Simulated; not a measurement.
MoO2Br2 at 3 levels of theory: results, times and hardware

MoO2Br2 has 5 atoms, and is taken here with a charge of −1 and with spin multiplicity 2. A run at the PBE0-D4/def2-TZVPD level (234 basis functions) finished in 13 s, on 4 threads of an AMD EPYC 7B13 (Zen 3), building on an earlier run. Every run below took under a minute.

Neighbour distances: Mo–Br 2.42 Å, Mo–O 1.67 Å. Single points, computed with an electronic-structure code. Settings: def2-TZVPD (234 functions); unrestricted; no search from other starts; core potential; started from an earlier run. Hardware for each run: 4 threads of an AMD EPYC 7B13 (Zen 3).

Method     Energy (hartree)  Wall time
PBE-D4     −5366.45627       4.9 s
r²SCAN-D4  −5367.27751       10 s
PBE0-D4    −5366.56170       13 s

No ratio to PBE-D4 is drawn for r²SCAN-D4 or PBE0-D4, because of a start from an earlier run. The highest filled level lies above zero in at least one run, where the extra charge is then held only by the finite basis.

The PBE0-D4 run was launched with:
    dft run in.yaml --threads 4 --pin off --events-out ev --progress --plain --max-ram 3916MiB

Each time is the wall time of a single run on a shared host, where other jobs can slow it. The program was a development build of December 2026, and later builds may differ in speed. Results belong to these settings; their convergence is not shown here.
